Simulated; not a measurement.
# The cost of calculations on Ni3Si2

Ni3Si2 has 5 atoms, and is taken here with a charge of +1 and with spin multiplicity 2. A run at the B2PLYP/def2-TZVP level (209 basis functions) took 96 s, on 4 threads of an Arm Neoverse V2, building on an earlier run. Every run below took under five minutes.

Neighbour distances: Ni–Ni 2.29 Å, Ni–Si 2.15 to 2.30 Å, Si–Si 2.50 Å. Single points, run with an electronic-structure code. Settings: unrestricted; no search from other starts. Each run used 4 threads of an Arm Neoverse V2.

| Method | Basis | Energy (hartree) | Wall time | Notes |
| --- | --- | --- | --- | --- |
| LDA | def2-TZVP (209 functions) | −5093.68456 | 4.1 s | started from an earlier run |
| PBE-D4 | def2-TZVP (209 functions) | −5102.90748 | 8.0 s | started from an earlier run; also forces |
| r²SCAN-D4 | def2-TZVP (209 functions) | −5103.75622 | 24 s | started from an earlier run |
| HF | STO-3G (72 functions) | −5041.44222 | 9.0 s |  |
| B3LYP-D4 | def2-TZVP (209 functions) | −5103.95497 | 26 s | started from an earlier run |
| PBE0-D4 | def2-TZVP (209 functions) | −5102.81783 | 71 s | started from an earlier run |
| B2PLYP | def2-TZVP (209 functions) | −5102.87237 | 96 s | 25 frozen orbitals; started from an earlier run |

No ratio to PBE-D4/def2-TZVP is drawn for the higher levels, since the runs differ in settings. ⟨S²⟩ of the unrestricted determinant reaches 7.09, against 0.75 for a pure spin state.

The B2PLYP/def2-TZVP run was launched with `dft run in.yaml --threads 4 --pin off --events-out ev --progress --plain --max-ram 4787MiB`.

Times are wall-clock times, each measured once on a shared host, where other jobs can slow it. The program was a development build of December 2026, and later builds may differ in speed. Results belong to these settings; their convergence is not shown here.
